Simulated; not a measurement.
# The cost of calculations on C12H15Nb

C12H15Nb has 28 atoms, and is taken here as neutral and with spin multiplicity 1. A run at the CCSD(T)/def2-SVP level (274 basis functions) needed 16 s, on one NVIDIA H100 GPU and 2 threads of an AMD EPYC 7R13 (Zen 3), building on an earlier run. Every run below took under a minute.

Neighbour distances: Nb–C 2.01 to 2.46 Å, C–C 1.42 to 1.43 Å, C–H 1.09 to 1.11 Å. Single points, computed with an electronic-structure code. Settings: no search from other starts. Each one ran with one NVIDIA H100 GPU and 2 threads of an AMD EPYC 7R13 (Zen 3).

| Method | Basis | Energy (hartree) | Correlation energy (hartree) | HOMO–LUMO gap (eV) | Dipole (D) | Wall time | Notes |
| --- | --- | --- | --- | --- | --- | --- | --- |
| PBE-D4 | def2-SVP (274 functions) | −522.38887 | – | 3.28 | – | 9.5 s | core potential; started from an earlier run |
| r²SCAN-D4 | def2-TZVP (502 functions) | −523.23205 | – | 3.51 | 2.52 | 11 s | density fitting; core potential; started from an earlier run; also forces |
| HF | STO-3G (102 functions) | −4173.59382 | – | 11.56 | – | 12 s |  |
| HSE06-D4 | def2-TZVP (502 functions) | −522.88102 | – | 4.22 | – | 12 s | density fitting; core potential; started from an earlier run |
| PBE0-D4 | def2-SVP (274 functions) | −522.40680 | – | 5.04 | – | 7.0 s | core potential; started from an earlier run |
| B2PLYP | def2-mTZVPP (336 functions) | −522.78356 | – | – | – | 12 s | 12 frozen orbitals; core potential |
| MP2 | def2-TZVP (502 functions) | −522.05847 | −2.44595 | – | – | 16 s | 12 frozen orbitals; core potential; started from an earlier run |
| RPA@PBE | def2-TZVP (502 functions) | −523.19552 | −3.71030 | – | – | 19 s | 12 frozen orbitals; core potential; started from an earlier run |
| CCSD(T) | def2-SVP (274 functions) | −521.28519 | −2.19014 | – | – | 16 s | 12 frozen orbitals; core potential; started from an earlier run |

No ratio to PBE-D4/def2-SVP is drawn for the higher levels, because of different settings or a start from an earlier run.

The CCSD(T)/def2-SVP run was launched with `dft run in.yaml --threads 2 --pin off --events-out ev --progress --plain --max-ram 32768MiB --backend cuda --devices 0, --max-vram 18GiB`.

Each time is the wall time of a single run on a shared host, where other jobs can slow it. Other jobs may have used the GPU too. The program was a development build of December 2026, and later builds may differ in speed. Results belong to these settings; their convergence is not shown here.
